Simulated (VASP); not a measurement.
# PtNiF6: results and run times by method

The system is a slab of composition PtNiF6. A run at the r²SCAN level (8 atoms, 4×4×1 shifted k mesh) took 78 min in VASP, with 1 MPI rank on an Intel Xeon (Emerald Rapids).

Cell: 8 atoms, edges of 5.325, 5.213 and 19.429 Å, angles of 90°, 90° and 91.4°. Single points with forces, stress and populations, run with VASP 6.6.1. Settings: a 4×4×1 shifted k mesh; spin-polarised.

| Method | Basis | Gap (eV) | Largest force (eV/Å) | Net moment (μB) | Wall time | Hardware | Notes |
| --- | --- | --- | --- | --- | --- | --- | --- |
| PBE+U | PAW (F, Ni, Pt), 520 eV | 0.13 | 4.836 | 2.45 | 21 min | 1 MPI rank, Intel Xeon | U = 6.1 eV on Ni |
| r²SCAN | PAW (F, Ni, Pt), 580 eV | 0.18 | 4.812 | 2.00 | 78 min | 1 MPI rank, Intel Xeon (Emerald Rapids) | also fields on a grid |

No ratio is drawn from the two times, since the runs differ in hardware and settings. The forces show that the atoms are well away from equilibrium. The time of r²SCAN includes a first step with PBE, which took 19 min.

Each step of the r²SCAN run was launched with `mpirun -np 1 vasp_std > vasp.out`.

Each time is the wall time of a single run on a host shared with other jobs, which makes it rough. Gaps lie between the cell's highest filled and lowest empty level on the k mesh. The results hold for the settings shown, and need not be converged.
